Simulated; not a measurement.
# What PBE and r²SCAN cost for K3SF

The system is a crystal of composition K3SF. A run at the r²SCAN level (10 atoms, 4×4×6 k mesh) needed 4.3 min, on 1 thread of an Intel Xeon Platinum 8259CL (Cascade Lake). Every run below took under five minutes.

Cell: 10 atoms, space group P4/mbm, edges of 7.198, 7.198 and 5.164 Å, angles of 90°, 26.76 Å³ per atom. Single points with forces, stress, bands on a path, DOS, Bader charges, populations and fields on a grid, run with an electronic-structure code. Settings: a 4×4×6 k mesh; no spin polarisation. Each one ran with 1 thread of an Intel Xeon Platinum 8259CL (Cascade Lake).

| Method | Basis | Gap (eV) | Pressure (GPa) | Largest force (eV/Å) | Wall time |
| --- | --- | --- | --- | --- | --- |
| PBE | PAW, 420 eV | 2.35 | 0.0 | 0.001 | 3.3 min |
| r²SCAN | PAW, 500 eV | 2.88 | −1.0 | 0.053 | 4.3 min |

No cost ratio is given, since the runs differ in settings.

The r²SCAN run was launched with `dft run input.yaml --threads 1 --pin off --max-ram 2560MiB --backend cpu --events-out ev --progress --plain --runs-dir out`.

Each time is the wall time of a single run on a shared host, where other jobs can slow it. The program was a development build of December 2026, and later builds may differ in speed. Gaps are read on the k mesh, which can miss the band edges. Results belong to these settings; their convergence is not shown here.
